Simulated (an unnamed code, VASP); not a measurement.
Ag at 5 levels of theory: results, times and hardware

The system is a periodic cell of composition Ag. A run at the HSE06 level (1 atom, 1×1×1 k mesh) finished in 7.3 min in VASP, with 1 MPI rank on an AMD EPYC (Zen 5).

Cell: 1 atom, edges of 14.000, 14.400 and 14.800 Å, angles of 90°. Single points with populations, run with VASP 6.6.1. Settings: a 1×1×1 k mesh; spin-polarised; symmetry off. Each run used 1 MPI rank on an AMD EPYC (Zen 5).

Method   Basis             Gap (eV)  Net moment (μB)  Wall time  Notes
PBE      PAW (Ag), 400 eV  0.77      1.00             3.7 min    also fields on a grid
r²SCAN   PAW (Ag), 440 eV  1.47      1.00             10 min
HSE06    PAW (Ag), 400 eV  1.72      1.00             7.3 min
PBE0     PAW (Ag), 400 eV  2.50      1.00             5.2 min
r²SCAN0  PAW (Ag), 440 eV  2.95      1.00             16 min

At the same numerical settings on the same kind of machine, r²SCAN0 took about 1.5 times as long as r²SCAN. No ratio to r²SCAN is drawn for HSE06 or PBE0, since the runs differ in settings. From PBE to HSE06 the gap goes from 0.77 to 1.72 eV. The times of r²SCAN, HSE06, PBE0 and r²SCAN0 include a first step with PBE, which took 2.8 min, 2.3 min, 2.4 min and 2.8 min.

The cell is the same as above. Single points, run with the unnamed code. Settings: a 1×1×1 k mesh; spin-polarised; symmetry off.

Method  Basis                      Gap (eV)  Net moment (μB)  Hardware
PBE     PAW (another set), 420 eV  0.78      1.00             4 threads, Arm Neoverse V2
r²SCAN  PAW (another set), 500 eV  1.50      1.00             4 threads, Arm Neoverse V1
HSE06   PAW (another set), 420 eV  1.72      1.00             4 threads, Arm Neoverse V2

No ratio to PBE is drawn for r²SCAN or HSE06, because of different hardware or settings or searches for a lower state. The gap is 0.94 eV wider with HSE06 than with PBE.

Each step of the HSE06 (VASP) run was launched with:
    mpirun -np 1 vasp_gam > vasp.out

Times are wall-clock times, each measured once on a host shared with other jobs, which makes it rough. Gaps lie between the cell's highest filled and lowest empty level on the k mesh. Results belong to these settings; their convergence is not shown here.
